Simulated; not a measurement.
# How long does CCSD(T) take for CH2ClGe?

CH2ClGe (SMILES [CH2]=[Ge][Cl]) has 5 atoms, and is taken here as neutral and with spin multiplicity 2. A run at the CCSD(T)/def2-SVP level (74 basis functions) finished in 13 s, on 1 thread of an Arm Neoverse V1. Every run below took under a minute.

Neighbour distances: Ge–Cl 2.25 Å, Ge–C 1.97 Å, C–H 1.09 Å. Single points, computed with an electronic-structure code. Settings: unrestricted. Each one ran with 1 thread of an Arm Neoverse V1.

| Method | Basis | Energy (hartree) | Correlation energy (hartree) | Dipole (D) | Wall time | Notes |
| --- | --- | --- | --- | --- | --- | --- |
| PBE0 | def2-TZVPD (155 functions) | −2576.04797 | – | 2.70 | 17 s | also forces |
| MP2 | def2-TZVPP (149 functions) | −2574.47163 | −0.55503 | – | 29 s | 15 frozen orbitals |
| CCSD(T) | def2-SVP (74 functions) | −2573.94040 | −0.49266 | – | 13 s | 15 frozen orbitals |

No ratio to PBE0/def2-TZVPD is drawn for MP2/def2-TZVPP or CCSD(T)/def2-SVP, since the runs differ in settings.

Another geometry was used too. Neighbour distances: Ge–Cl 2.16 Å, Ge–C 1.97 Å, C–H 1.08 Å. Single point, run with an electronic-structure code. Settings: def2-SVP (74 functions); unrestricted; no search from other starts. r²SCAN-D4 took 5.1 s on 1 thread of an Arm Neoverse V1. Result: energy −2575.98643 hartree.

The CCSD(T)/def2-SVP run was launched with `dft run input.yaml --threads 1 --pin off --max-ram 2610MiB --events-out events.jsonl --progress --plain --runs-dir runs`.

Times are wall-clock times, each measured once on a shared host, where other jobs can slow it. The times of the program are those of a development build of December 2026. Unless noted, its times include a search for a lower state from other starts. The results hold for the settings shown, and need not be converged.
